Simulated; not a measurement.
# CH7BFN: results and run times by method

CH7BFN has 11 atoms, and is taken here as neutral and with spin multiplicity 1. A geometry optimisation at the PBE0-D4/def2-SVP level (91 basis functions) needed 33 s, on 2 threads of an Arm Neoverse V1. Every run below took under a minute.

Neighbour distances at the start include: B–F 1.33 Å, B–C 1.56 Å, N–H 1.02 to 1.04 Å, C–H 1.10 to 1.11 Å. No bond of normal length joins CH4BF and NH3, which come within 2.13 Å. Geometry optimisation, computed with an electronic-structure code. Settings: def2-SVP (91 functions). PBE0-D4 took 33 s on 2 threads of an Arm Neoverse V1. Result: energy −221.43447 hartree, dipole 5.54 D.

Neighbour distances at the start include: B–F 1.34 Å, B–C 1.56 Å, N–H 1.02 to 1.04 Å, C–H 1.10 to 1.11 Å. No bond of normal length joins CH4BF and NH3, which come within 2.13 Å. Geometry optimisation, computed with an electronic-structure code. Settings: cc-pVDZ (91 functions). r²SCAN-D4 took 35 s on 2 threads of an Arm Neoverse V1. Result: energy −221.73198 hartree, dipole 5.46 D.

The PBE0-D4/def2-SVP run was launched with `dft run input.yaml --threads 2 --pin off --max-ram 3072MiB --backend cpu --events-out ev --progress --plain --runs-dir out`.

Times are wall-clock times, each measured once on a host shared with other jobs, which makes it rough. The program was a development build of December 2026, and later builds may differ in speed. Unless noted, its times include a search for a lower state from other starts. Results belong to these settings; their convergence is not shown here.
